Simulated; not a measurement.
# KPNH3Se: results and run times by method

KPNH3Se has 7 atoms, and is taken here as neutral and with spin multiplicity 1. A run at the r²SCAN-D4/def2-SVP level (103 basis functions) finished in 2.2 s, on 2 threads of an Arm Neoverse V2.

Neighbour distances include: K–Se 3.06 Å, P–Se 2.36 Å, K–P 3.17 Å, K–N 2.40 Å. Single points, run with an electronic-structure code. Hardware for each run: 2 threads of an Arm Neoverse V2.
- r²SCAN-D4 (def2-SVP, 103 functions; no search from other starts): 2.2 s; energy −3398.81031 hartree
- HF (STO-3G, 48 functions): 0.22 s; energy −3359.03328 hartree

No ratio is drawn from the two times, since the runs differ in settings.

The r²SCAN-D4/def2-SVP run was launched with `dft run input.yaml --threads 2 --pin off --max-ram 4350MiB --events-out events.jsonl --progress --plain --runs-dir runs`.

Each time is the wall time of a single run on a host shared with other jobs, which makes it rough. The program was a development build of December 2026, and later builds may differ in speed. Unless noted, its times include a search for a lower state from other starts. The results hold for the settings shown, and need not be converged.
